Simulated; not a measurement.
GdNi3: results and run times by method

The system is a crystal of composition GdNi3. A run at the r²SCAN level (4 atoms, 8×8×8 k mesh) took 38 s, on 2 threads of an Arm Neoverse V2. Every run below took under a minute.

Cell: 4 atoms, space group Pm-3m, edges of 3.878 Å, angles of 90°, 14.57 Å³ per atom. Single points with forces, stress and populations, run with an electronic-structure code. Settings: an 8×8×8 k mesh; spin-polarised. Each one ran with 2 threads of an Arm Neoverse V2.

Method  Basis        Gap (eV)  Pressure (GPa)  Net moment (μB)  Wall time  Notes
PBE     PAW, 420 eV  none      0.0             7.36             13 s
r²SCAN  PAW, 500 eV  none      −3.8            7.48             38 s       also fields on a grid

No ratio is drawn from the two times, since the runs differ in settings.

The r²SCAN run was launched with:
    dft run input.yaml --threads 2 --pin off --max-ram 2662MiB --backend cpu --events-out ev --progress --plain --runs-dir out

Times are wall-clock times, each measured once on a shared host, where other jobs can slow it. The program was a development build of December 2026, and later builds may differ in speed. With spin, its times can include a search for a lower state. Results belong to these settings; their convergence is not shown here.
